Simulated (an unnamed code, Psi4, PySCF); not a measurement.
# The cost of calculations on CF4

CF4 has 5 atoms, and is taken here as neutral and with spin multiplicity 1. A run at the CCSD(T)/cc-pVQZ level (275 basis functions) finished in 6.5 s in the unnamed code, on one NVIDIA H100 GPU and 2 threads of an AMD EPYC 7R13 (Zen 3).

Neighbour distances: C–F 1.33 Å. Single points, run with the unnamed code.

| Method | Basis | Energy (hartree) | Correlation energy (hartree) | HOMO–LUMO gap (eV) | Wall time | Hardware | Notes |
| --- | --- | --- | --- | --- | --- | --- | --- |
| BLYP | STO-3G (25 functions) | −431.04957 | – | – | 0.51 s | 1 thread, AMD EPYC 7R13 (Zen 3) |  |
| PBE | STO-3G (25 functions) | −430.77266 | – | 12.76 | 0.90 s | 1 thread, AMD EPYC 7R13 (Zen 3) |  |
| r²SCAN | STO-3G (25 functions) | −431.09277 | – | – | 1.1 s | 1 thread, AMD EPYC 7R13 (Zen 3) |  |
| HF | STO-3G (25 functions) | −429.57415 | – | – | 0.22 s | 1 thread, AMD EPYC 7R13 (Zen 3) | unrestricted |
| B3LYP | STO-3G (25 functions) | −431.16236 | – | – | 0.52 s | 1 thread, AMD EPYC 7R13 (Zen 3) |  |
| PBE0 | STO-3G (25 functions) | −430.85476 | – | 17.09 | 0.91 s | 1 thread, AMD EPYC 7R13 (Zen 3) |  |
| ωB97M-V | STO-3G (25 functions) | −431.23501 | – | 22.39 | 2.3 s | 1 thread, AMD EPYC 7R13 (Zen 3) |  |
| B2PLYP | STO-3G (25 functions) | −430.71052 | – | – | 1.4 s | 1 thread, AMD EPYC 7R13 (Zen 3) | 5 frozen orbitals |
| RPA@PBE | STO-3G (25 functions) | −429.78112 | −0.26476 | – | 0.76 s | 1 thread, AMD EPYC 7R13 (Zen 3) | 5 frozen orbitals |
| MRCISD+Q(8,8) | STO-3G (25 functions) | −429.71406 | – | – | 6.5 s | 1 thread, AMD EPYC 7R13 (Zen 3) | frozen core |
| SC-NEVPT2(8,8) | STO-3G (25 functions) | −429.70094 | – | – | 3.6 s | 1 thread, AMD EPYC 7R13 (Zen 3) | frozen core |
| CCSD(T) | STO-3G (25 functions) | −429.71491 | −0.14075 | – | 0.31 s | 1 thread, AMD EPYC 7R13 (Zen 3) | 5 frozen orbitals |
| CCSD(T) | cc-pVQZ (275 functions) | −437.13911 | −1.29181 | – | 6.5 s | 1 × NVIDIA H100 + 2 threads, AMD EPYC 7R13 (Zen 3) | 5 frozen orbitals |
| BCCD(T) | STO-3G (25 functions) | −429.71501 | −0.14085 | – | 0.50 s | 1 thread, AMD EPYC 7R13 (Zen 3) | 5 frozen orbitals |
| CCSDT(Q) | STO-3G (25 functions) | −429.71606 | −0.14189 | – | 2.1 s | 1 thread, AMD EPYC 7R13 (Zen 3) | 5 frozen orbitals |
| CCSDTQ | STO-3G (25 functions) | −429.71603 | −0.14187 | – | 95 s | 1 thread, AMD EPYC 7R13 (Zen 3) | 5 frozen orbitals |
| full CI | STO-3G (25 functions) | −429.71600 | – | – | 26 s | 1 thread, AMD EPYC 7R13 (Zen 3) | 5 frozen orbitals |

On like hardware and at like settings, SC-NEVPT2(8,8)/STO-3G took about 3.4 times as long as r²SCAN/STO-3G, CCSDTQ/STO-3G about 89 times and full CI/STO-3G about 25 times. No ratio to r²SCAN/STO-3G is drawn for some of the others, because of different hardware or settings, a very short run or possibly different loads on the hosts. CCSDTQ/STO-3G lies 1.12 millihartree below CCSD(T)/STO-3G.

Another geometry was used too. Neighbour distances: C–F 1.32 Å. Single points, computed with Psi4 1.11. Settings: aug-cc-pVDZ (115 functions).

| Method | Energy (hartree) | Correlation energy (hartree) | HOMO–LUMO gap (eV) | Notes |
| --- | --- | --- | --- | --- |
| revPBE | −437.40346 | – | 10.13 | also forces |
| r²SCAN | −437.36822 | – | 11.67 |  |
| HF | −435.69473 | – | 20.81 | also forces |
| ωB97X | −437.45487 | – | 17.57 | also forces |
| DSD-PBEP86 | −436.87939 | – | – | 5 frozen orbitals; density fitting for correlation |
| MP2 | −436.63229 | −0.93757 | – | 5 frozen orbitals |
| MP3 | −436.62952 | −0.93479 | – | 5 frozen orbitals |
| CCSD | −436.64033 | −0.94561 | – | 5 frozen orbitals |

No ratio to revPBE is drawn for the higher levels, because of different hardware or settings or possibly different loads on the hosts. MP2 gives 99 % of the correlation energy of CCSD.

Neighbour distances at the start: C–F 1.34 Å. Geometry optimisations, run with the unnamed code. Settings: def2-TZVPP (155 functions). Each one ran with 4 threads of an Intel Xeon Platinum 8259CL (Cascade Lake).

| Method | Energy (hartree) | Correlation energy (hartree) | Wall time | Notes |
| --- | --- | --- | --- | --- |
| PBE | −437.27669 | – | 5.5 s |  |
| r²SCAN | −437.51258 | – | 8.3 s |  |
| B3LYP | −437.68699 | – | 7.0 s |  |
| MP2 | −436.98259 | −1.14298 | 17 s | 5 frozen orbitals |

No ratio to PBE is drawn for r²SCAN, B3LYP or MP2, because of possibly different numbers of steps.

Neighbour distances: C–F 1.32 Å. Single points, computed with PySCF 2.14.0 (with in-house routines). Settings: def2-TZVP (155 functions); density fitting. Each run used 1 thread of an Arm Neoverse V1.

| Method | Energy (hartree) | HOMO–LUMO gap (eV) |
| --- | --- | --- |
| PBE-D3(BJ) | −437.27659 | 12.09 |
| r²SCAN-D3(BJ) | −437.51268 | 13.51 |
| HF | −435.84026 | 24.39 |
| HSE06 | −437.31276 | 14.58 |

The CCSD(T)/cc-pVQZ run was launched with `dft run in.yaml --threads 2 --pin off --events-out ev --progress --plain --max-ram 24576MiB --backend cuda --devices 0, --max-vram 18GiB`.

Each time is the wall time of a single run on a shared host, where other jobs can slow it. Other jobs may have used the GPU too. The times of the unnamed code are those of a development build of December 2026. Unless noted, its times include a search for a lower state from other starts. Results belong to these settings; their convergence is not shown here.
